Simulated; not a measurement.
What PBE and r²SCAN cost for Sn2TeSe

The system is a crystal of composition Sn2TeSe. A relaxation of cell and atoms at the r²SCAN level (16 atoms, 6×6×4 k mesh) finished in 24 min, on 4 threads of an Intel Xeon Platinum 8375C (Ice Lake).

Starting cell: 16 atoms, space group C2/m, edges of 7.588, 7.588 and 8.762 Å, angles of 90°, 106.8° and 99.6°, 29.73 Å³ per atom. Relaxations of cell and atoms, computed with an electronic-structure code. Settings: a 6×6×4 k mesh; no spin polarisation.

Method  Basis        Relaxed volume (Å³/atom)  Gap (eV)  Wall time  Hardware
PBE     PAW, 420 eV  30.26                     0.02      21 min     4 threads, Intel Xeon at 2.7 GHz
PBEsol  PAW, 420 eV  28.58                     0.05      20 min     4 threads, Intel Xeon at 2.7 GHz
r²SCAN  PAW, 500 eV  29.68                     0.04      24 min     4 threads, Intel Xeon Platinum 8375C (Ice Lake)

No ratio to PBE is drawn for r²SCAN, since the runs differ in hardware and settings.

The r²SCAN run was launched with:
    dft run input.yaml --threads 4 --pin off --max-ram 10240MiB --backend cpu --events-out ev --progress --plain --runs-dir out

Times are wall-clock times, each measured once on a shared host, where other jobs can slow it. The program was a development build of December 2026, and later builds may differ in speed. Gaps are read on the k mesh, which can miss the band edges. Results belong to these settings; their convergence is not shown here.
